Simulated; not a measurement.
# C12H14F2I3NO5S: results and run times by method

C12H14F2I3NO5S has 38 atoms, and is taken here with a charge of −1 and with spin multiplicity 2. A run at the B3LYP-D4/def2-TZVP level (891 basis functions) took 40 s, on one NVIDIA H100 GPU and 2 threads of an AMD EPYC 7R13 (Zen 3), building on an earlier run.

Neighbour distances include: C–I 2.10 to 2.12 Å, S–O 1.48 to 1.52 Å, C–S 1.92 Å, C–F 1.35 to 1.37 Å. No bond of normal length joins C4H12N and C8H2F2I3O5S, which come within 1.96 Å. Single points, run with an electronic-structure code. Settings: def2-TZVP (891 functions); unrestricted; no search from other starts; density fitting; core potential. Hardware for each run: one NVIDIA H100 GPU and 2 threads of an AMD EPYC 7R13 (Zen 3).
- PBE-D4 (started from an earlier run): 33 s; energy −2386.66124 hartree
- B3LYP-D4 (started from an earlier run): 40 s; energy −2388.39173 hartree
- PBE0-D4: 32 s; energy −2386.75804 hartree

No ratio to PBE-D4 is drawn for B3LYP-D4 or PBE0-D4, because of different settings or a start from an earlier run. The highest filled level lies above zero in at least one run, where the extra charge is then held only by the finite basis. A busy host probably lengthened the runs of PBE-D4 and B3LYP-D4.

The B3LYP-D4 run was launched with `dft run in.yaml --threads 2 --pin off --events-out ev --progress --plain --max-ram 32768MiB --backend cuda --devices 0, --max-vram 18GiB`.

Each time is the wall time of a single run on a host shared with other jobs, which makes it rough. Other jobs may have used the GPU too. The times of the program are those of a development build of December 2026. The results hold for the settings shown, and need not be converged.
